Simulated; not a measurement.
How long does PBE0 take for C8H18GeN2?

C8H18GeN2 has 29 atoms, and is taken here with a charge of −1 and with spin multiplicity 2. A run at the PBE0-D4/def2-TZVP level (466 basis functions) needed 13 s, on one NVIDIA H100 GPU and 2 threads of an AMD EPYC 7R13 (Zen 3). Every run below took under a minute.

Neighbour distances include: Ge–N 1.85 to 1.87 Å, Ge–C 1.95 to 1.96 Å, C–N 1.45 Å, C–C 1.35 Å. Single points, computed with an electronic-structure code. Settings: def2-TZVP (466 functions); unrestricted; no search from other starts; density fitting. Each run used one NVIDIA H100 GPU and 2 threads of an AMD EPYC 7R13 (Zen 3).

Method   Energy (hartree)  Wall time  Notes
BLYP-D4  −2502.17740       7.5 s      started from an earlier run
PBE-D4   −2501.41718       7.5 s      started from an earlier run
PBE0-D4  −2501.51206       13 s

No ratio to PBE-D4 is drawn for PBE0-D4, since the runs differ in settings. The highest filled level lies above zero in at least one run, where the extra charge is then held only by the finite basis.

The PBE0-D4 run was launched with:
    dft run in.yaml --threads 2 --pin off --events-out ev --progress --plain --max-ram 32768MiB --backend cuda --devices 0, --max-vram 18GiB

Times are wall-clock times, each measured once on a shared host, where other jobs can slow it. Other jobs may have used the GPU too. The times of the program are those of a development build of December 2026. Results belong to these settings; their convergence is not shown here.
